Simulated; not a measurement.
# The cost of calculations on In12P11F

The system is a supercell of composition In12P11F with a charge of −1 per cell. A run at the HSE06 level (24 atoms, 1×1×1 shifted k mesh) finished in 23 s, on one NVIDIA H100 GPU and 4 threads of an AMD EPYC 7R13 (Zen 3). Every run below took under a minute.

Cell: 24 atoms, edges of 8.313, 8.313 and 12.469 Å, angles of 60°, 25.39 Å³ per atom. Single points with forces, populations and analysis of states, computed with an electronic-structure code. Settings: a 1×1×1 shifted k mesh; spin-polarised; symmetry off.
- r²SCAN (plane waves to 500 eV with PAW): 54 s on 4 threads of an AMD EPYC 7R13 (Zen 3); gap 0.28 eV, largest force 0.104 eV/Å, net moment 1.00 μB
- HSE06 (plane waves to 420 eV with PAW): 23 s on one NVIDIA H100 GPU and 4 threads of an AMD EPYC 7R13 (Zen 3); gap 0.65 eV, largest force 0.132 eV/Å, net moment 1.00 μB

No cost ratio is given, since the runs differ in hardware and settings. At one k point in this cell, the results of HSE06 may be off.

The HSE06 run was launched with `dft run in.yaml --threads 4 --pin off --max-ram 61750MiB --runs-dir r --events-out ev --progress --plain --backend cuda --devices 0, --max-vram 37GiB`.

Times are wall-clock times, each measured once on a host shared with other jobs, which makes it rough. Other jobs may have used the GPU too. The times of the program are those of a development build of December 2026. With spin, its times can include a search for a lower state. Gaps lie between the cell's highest filled and lowest empty level on the k mesh. The 1×1×1 mesh is coarse, and a denser one would cost more. The results hold for the settings shown, and need not be converged.
